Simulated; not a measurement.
# What PBE0 and BCCD(T) cost for CH4BF2In

CH4BF2In has 9 atoms, and is taken here with a charge of +1 and with spin multiplicity 2. A run at the BCCD(T)/def2-mTZVP level (124 basis functions) finished in 93 s, on 4 threads of an Arm Neoverse V2. Every run below took under five minutes.

Neighbour distances include: In–C 2.19 Å, B–F 1.33 Å, B–C 1.53 Å, In–H 1.72 Å. Single point, run with an electronic-structure code. Settings: def2-mTZVP (124 functions); unrestricted; core potential. BCCD(T) (8 frozen orbitals) took 93 s on 4 threads of an Arm Neoverse V2. Result: energy −453.58173 hartree, correlation energy −0.74144 hartree.

Another geometry was used too. Neighbour distances include: In–C 2.20 Å, B–F 1.33 Å, B–C 1.53 Å, In–H 1.73 Å. Single point, run with an electronic-structure code. Settings: def2-TZVPD (246 functions); unrestricted; core potential. PBE0 took 46 s on 2 threads of an Intel Xeon at 2.5 GHz (Skylake/Cascade Lake). Result: energy −454.76416 hartree.

The BCCD(T)/def2-mTZVP run was launched with `dft run in.yaml --threads 4 --pin off --events-out ev --progress --plain --max-ram 10444MiB`.

Times are wall-clock times, each measured once on a shared host, where other jobs can slow it. The times of the program are those of a development build of December 2026. Unless noted, its times include a search for a lower state from other starts. The results hold for the settings shown, and need not be converged.
